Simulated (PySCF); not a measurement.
# How long does PBE0 take for C5Cl3F9?

C5Cl3F9 (SMILES FC(F)(F)C(F)(Cl)C(F)(F)C(F)(Cl)C(F)(F)Cl) has 17 atoms, and is taken here as neutral and with spin multiplicity 1. An NMR calculation at the PBE0/6-31G* level (250 basis functions) needed 2.4 min in PySCF, on 1 thread of an Arm Neoverse N1. Every run below took under five minutes.

Neighbour distances: C–Cl 1.77 to 1.78 Å, C–F 1.33 to 1.35 Å, C–C 1.56 Å. NMR calculations, run with PySCF 2.14.0 (with in-house routines). Settings: density fitting. Hardware for each run: 1 thread of an Arm Neoverse N1.
- PBE0 (6-31G*, 250 functions): 2.4 min; mean C shielding 78.4 ppm, HOMO–LUMO gap 8.08 eV
- X3LYP (def2-SVP, 250 functions): 2.3 min; mean C shielding 69.4 ppm, HOMO–LUMO gap 8.02 eV

No ratio is drawn from the two times, since the runs differ in settings.

Times are wall-clock times, each measured once on a host shared with other jobs, which makes it rough. Results belong to these settings; their convergence is not shown here.
